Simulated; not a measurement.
# Ga17Al7N24: results and run times by method

The system is a periodic cell of composition Ga17Al7N24. A run at the HSE06 level (96 atoms, 1×1×1 k mesh) took 28 s, on one NVIDIA H100 GPU and 11 threads of an AMD EPYC 7R13 (Zen 3). Every run below took under a minute.

Cell: 96 atoms, space group P1, edges of 9.482, 10.949 and 10.269 Å, angles of 90°, 11.11 Å³ per atom. Single points with forces, populations and analysis of states, run with an electronic-structure code. Settings: a 1×1×1 k mesh; no spin polarisation. Each one ran with one NVIDIA H100 GPU and 11 threads of an AMD EPYC 7R13 (Zen 3).
- PBE (plane waves to 420 eV with PAW): 3.4 s; gap 2.52 eV, largest force 0.252 eV/Å
- r²SCAN (plane waves to 500 eV with PAW): 4.9 s; gap 3.00 eV, largest force 0.168 eV/Å
- HSE06 (plane waves to 420 eV with PAW): 28 s; gap 3.86 eV, largest force 0.159 eV/Å

No ratio to PBE is drawn for r²SCAN or HSE06, because of different settings or a GPU on a shared host. From PBE to HSE06 the gap goes from 2.52 to 3.86 eV.

The HSE06 run was launched with `dft run in.yaml --threads 11 --pin off --max-ram 154850MiB --runs-dir r --events-out ev --progress --plain --backend cuda --devices 0, --max-vram 75GiB`.

Times are wall-clock times, each measured once on a shared host, where other jobs can slow it. Other jobs may have used the GPU too. The times of the program are those of a development build of December 2026. Gaps are read on the k mesh, which can miss the band edges. The results hold for the settings shown, and need not be converged.
